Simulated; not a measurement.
What r²SCAN and CCSD(T) cost for CH10OSSi3

CH10OSSi3 (SMILES CO[SiH2][SiH2][SiH2]S) has 16 atoms, and is taken here as neutral and with spin multiplicity 1. A run at the CCSD(T)/def2-SVP level (150 basis functions) finished in 68 s, on 2 threads of an Intel Xeon at 2.5 GHz (Skylake/Cascade Lake).

Neighbour distances include: Si–S 2.15 Å, Si–Si 2.34 to 2.35 Å, Si–O 1.68 Å, C–O 1.41 Å. Single points, run with an electronic-structure code. Each one ran with 2 threads of an Intel Xeon at 2.5 GHz (Skylake/Cascade Lake).

Method   Basis                       Energy (hartree)  Correlation energy (hartree)  Wall time  Notes
MP2      def2-TZVPP (370 functions)  −1383.99758       −0.96670                      48 s       22 frozen orbitals
CCSD(T)  def2-SVP (150 functions)    −1383.31714       −0.87279                      68 s       22 frozen orbitals

No ratio is drawn from the two times, since the runs differ in settings.

Another geometry was used too. Neighbour distances include: Si–S 2.17 Å, Si–Si 2.29 to 2.32 Å, Si–O 1.63 Å, C–O 1.39 Å. Single point, run with an electronic-structure code. Settings: def2-SVP (150 functions); no search from other starts. r²SCAN-D4 took 7.8 s on 2 threads of an Intel Xeon at 2.5 GHz (Skylake/Cascade Lake). Result: energy −1385.39485 hartree, HOMO–LUMO gap 4.66 eV.

The CCSD(T)/def2-SVP run was launched with:
    dft run input.yaml --threads 2 --pin off --max-ram 5220MiB --events-out events.jsonl --progress --plain --runs-dir runs

Each time is the wall time of a single run on a shared host, where other jobs can slow it. The program was a development build of December 2026, and later builds may differ in speed. Unless noted, its times include a search for a lower state from other starts. The results hold for the settings shown, and need not be converged.
